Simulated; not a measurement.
# What PBE and HSE06 cost for In2SbAs

The system is a crystal of composition In2SbAs. A run at the HSE06 level (8 atoms, 4×4×2 k mesh) took 7.2 min, on 4 threads of an Arm Neoverse V1. Every run below took under ten minutes.

Cell: 8 atoms, space group Cm, edges of 8.611, 8.611 and 7.735 Å, angles of 116.8°, 116.8° and 30.1°, 31.79 Å³ per atom. Single points with forces, stress and bands on a path, run with an electronic-structure code. Settings: no spin polarisation. Each run used 4 threads of an Arm Neoverse V1.
- PBE (plane waves to 420 eV with PAW; 6×6×4 mesh): 49 s; no gap, pressure 1.7 GPa, largest force 0.024 eV/Å
- r²SCAN (plane waves to 500 eV with PAW; 6×6×4 mesh): 59 s; no gap, pressure 0.0 GPa, largest force 0.001 eV/Å
- HSE06 (plane waves to 420 eV with PAW; 4×4×2 mesh): 7.2 min; gap 0.05 eV, pressure −0.1 GPa, largest force 0.058 eV/Å

No ratio to PBE is drawn for r²SCAN or HSE06, since the runs differ in settings.

Starting cell: 16 atoms, space group Cm, edges of 7.677, 7.677 and 8.865 Å, angles of 90°, 106.8° and 99.6°, 30.79 Å³ per atom. Relaxations of cell and atoms, run with an electronic-structure code. Settings: a 4×4×4 k mesh; no spin polarisation.
- PBE (plane waves to 420 eV with PAW (an earlier set)): 4.6 min on 8 threads of an Arm Neoverse V1; relaxed volume 32.94 Å³/atom, gap 0.10 eV
- r²SCAN (plane waves to 500 eV with PAW (an earlier set)): 4.8 min on 8 threads of an Intel Xeon 6975P-C (Granite Rapids); relaxed volume 31.74 Å³/atom, gap 0.09 eV

No ratio is drawn from the two times, since the runs differ in hardware and settings.

The HSE06 run was launched with `dft run input.yaml --threads 4 --pin off --max-ram 6451MiB --backend cpu --events-out ev --progress --plain --runs-dir out`.

Each time is the wall time of a single run on a host shared with other jobs, which makes it rough. The times of the program are those of a development build of December 2026. Gaps are read on the k mesh, which can miss the band edges. The results hold for the settings shown, and need not be converged.
